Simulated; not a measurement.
# The cost of calculations on CH4FNOSi

CH4FNOSi (SMILES N=C(F)O[SiH3]) has 9 atoms, and is taken here as neutral and with spin multiplicity 1. A run at the CCSD(T)/def2-TZVPP level (222 basis functions) finished in 3.0 min, on 2 threads of an Intel Xeon Platinum 8488C (Sapphire Rapids). Every run below took under five minutes.

Neighbour distances include: Si–O 1.67 Å, C–F 1.32 Å, C–O 1.33 Å, C–N 1.25 Å. Single points, computed with an electronic-structure code. Hardware for each run: 2 threads of an Intel Xeon Platinum 8488C (Sapphire Rapids).

| Method | Basis | Energy (hartree) | Correlation energy (hartree) | HOMO–LUMO gap (eV) | Dipole (D) | Wall time | Notes |
| --- | --- | --- | --- | --- | --- | --- | --- |
| BLYP-D4 | def2-TZVPP (222 functions) | −559.93394 | – | 5.72 | – | 4.6 s |  |
| revPBE-D4 | def2-TZVPP (222 functions) | −559.84164 | – | 5.75 | – | 6.0 s |  |
| B97M-V | def2-TZVPP (222 functions) | −559.82876 | – | 6.43 | – | 8.5 s |  |
| r²SCAN-D4 | def2-TZVPP (222 functions) | −559.81704 | – | 6.51 | 3.47 | 7.0 s | also forces |
| HSE06-D4 | def2-TZVPP (222 functions) | −559.54850 | – | 7.40 | – | 8.5 s |  |
| LC-ωPBE | def2-TZVPP (222 functions) | −559.71828 | – | 13.18 | – | 6.0 s |  |
| PBE0-D4 | def2-TZVPP (222 functions) | −559.56758 | – | 8.18 | – | 7.5 s |  |
| PBE-QIDH | def2-TZVPP (222 functions) | −559.44060 | – | – | – | 13 s | 9 frozen orbitals |
| MP2 | def2-QZVPP (418 functions) | −559.09288 | −1.03404 | – | – | 57 s | 9 frozen orbitals |
| RPA@PBE | def2-TZVPP (222 functions) | −559.48703 | −1.51832 | – | – | 10 s | 9 frozen orbitals |
| CCSD(T) | def2-TZVPP (222 functions) | −559.05787 | −1.02062 | – | – | 3.0 min | 9 frozen orbitals |

At the same numerical settings on the same kind of machine, PBE-QIDH/def2-TZVPP took about 2.9 times as long as BLYP-D4/def2-TZVPP, RPA@PBE/def2-TZVPP about 2.2 times and CCSD(T)/def2-TZVPP about 39 times. No ratio to BLYP-D4/def2-TZVPP is drawn for r²SCAN-D4/def2-TZVPP or MP2/def2-QZVPP, since the runs differ in settings.

Neighbour distances at the start include: Si–O 1.71 Å, C–F 1.33 Å, C–O 1.35 Å, C–N 1.27 Å. Geometry optimisations, computed with an electronic-structure code.

| Method | Basis | Energy (hartree) | Dipole (D) | Wall time | Hardware |
| --- | --- | --- | --- | --- | --- |
| r²SCAN-D4 | def2-SVP (94 functions) | −559.38362 | 3.72 | 83 s | 1 thread, Arm Neoverse V1 |
| PBE0-D4 | def2-TZVP (185 functions) | −559.56615 | 3.58 | 96 s | 2 threads, Intel Xeon Platinum 8488C (Sapphire Rapids) |

No cost ratio is given, since the runs differ in hardware and settings.

The CCSD(T)/def2-TZVPP run was launched with `dft run in.yaml --threads 2 --pin off --events-out ev --progress --plain --max-ram 4352MiB`.

Times are wall-clock times, each measured once on a host shared with other jobs, which makes it rough. The program was a development build of December 2026, and later builds may differ in speed. Unless noted, its times include a search for a lower state from other starts. The results hold for the settings shown, and need not be converged.
